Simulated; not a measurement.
# How long does CCSD(T) take for TaO2?

TaO2 has 3 atoms, and is taken here with a charge of −1 and with spin multiplicity 5, which need not be its ground state. A run at the CCSD(T)/def2-TZVPPD level (139 basis functions) finished in 45 s, on 2 threads of an Arm Neoverse V2, building on an earlier run. Every run below took under a minute.

Neighbour distances: Ta–O 1.85 Å. Single points, computed with an electronic-structure code. Settings: unrestricted; no search from other starts; core potential; started from an earlier run. Hardware for each run: 2 threads of an Arm Neoverse V2.

| Method | Basis | Energy (hartree) | Correlation energy (hartree) | Wall time | Notes |
| --- | --- | --- | --- | --- | --- |
| PBE-D4 | def2-TZVPD (123 functions) | −207.40997 | – | 1.9 s |  |
| revPBE-D4 | def2-TZVPD (123 functions) | −207.55218 | – | 1.9 s |  |
| r²SCAN-D4 | def2-TZVPD (123 functions) | −207.48221 | – | 4.4 s |  |
| B3LYP-D4 | def2-TZVPD (123 functions) | −207.53480 | – | 3.2 s |  |
| LC-ωPBE | def2-TZVPD (123 functions) | −207.41000 | – | 5.5 s |  |
| r²SCAN0-D4 | def2-TZVPD (123 functions) | −207.38790 | – | 11 s |  |
| B2PLYP | def2-TZVPD (123 functions) | −207.28799 | – | 14 s | 2 frozen orbitals |
| MP2 | def2-TZVPD (123 functions) | −206.91113 | −0.74032 | 1.7 s | 2 frozen orbitals |
| RPA@PBE | def2-TZVPD (123 functions) | −207.26629 | −1.18445 | 3.1 s | 2 frozen orbitals |
| CCSD(T) | def2-TZVPPD (139 functions) | −207.01665 | −0.84210 | 45 s | 2 frozen orbitals |

No ratio to PBE-D4/def2-TZVPD is drawn for the higher levels, because of different settings or a start from an earlier run. The highest filled level lies above zero in at least one run, where the extra charge is then held only by the finite basis. The T1 diagnostic reaches 0.098, so coupled cluster is less dependable here than usual.

The CCSD(T)/def2-TZVPPD run was launched with `dft run in.yaml --threads 2 --pin off --events-out ev --progress --plain --max-ram 4352MiB`.

Each time is the wall time of a single run on a host shared with other jobs, which makes it rough. The times of the program are those of a development build of December 2026. Results belong to these settings; their convergence is not shown here.
